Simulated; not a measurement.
# The cost of calculations on C6H21Al3S3

C6H21Al3S3 has 33 atoms, and is taken here as neutral and with spin multiplicity 1. A run at the MP2/def2-SVP level (297 basis functions) finished in 16 s, on 4 threads of an Arm Neoverse V1, building on an earlier run. Every run below took under a minute.

Neighbour distances: Al–S 2.38 to 2.41 Å, Al–C 1.97 Å, S–H 1.36 Å, C–H 1.11 Å. Single points, run with an electronic-structure code. Settings: no search from other starts. Each one ran with 4 threads of an Arm Neoverse V1.

| Method | Basis | Energy (hartree) | Correlation energy (hartree) | HOMO–LUMO gap (eV) | Dipole (D) | Wall time | Notes |
| --- | --- | --- | --- | --- | --- | --- | --- |
| PBE-D4 | def2-SVP (297 functions) | −2161.37249 | – | 5.23 | – | 8.5 s | started from an earlier run |
| r²SCAN-D4 | def2-TZVP (534 functions) | −2163.26144 | – | 5.57 | 1.00 | 35 s | started from an earlier run; also forces |
| HF | STO-3G (105 functions) | −2133.60535 | – | 17.29 | – | 1.1 s |  |
| PBE0-D4 | def2-SVP (297 functions) | −2161.61205 | – | 7.36 | – | 13 s | started from an earlier run |
| B2PLYP | 6-31G (174 functions) | −2161.77980 | – | – | – | 12 s | 36 frozen orbitals |
| MP2 | def2-SVP (297 functions) | −2158.75843 | −1.49656 | – | – | 16 s | 36 frozen orbitals; started from an earlier run |

No ratio to PBE-D4/def2-SVP is drawn for the higher levels, because of different settings or a start from an earlier run.

The MP2/def2-SVP run was launched with `dft run in.yaml --threads 4 --pin off --events-out ev --progress --plain --max-ram 6963MiB`.

Each time is the wall time of a single run on a shared host, where other jobs can slow it. The program was a development build of December 2026, and later builds may differ in speed. Results belong to these settings; their convergence is not shown here.
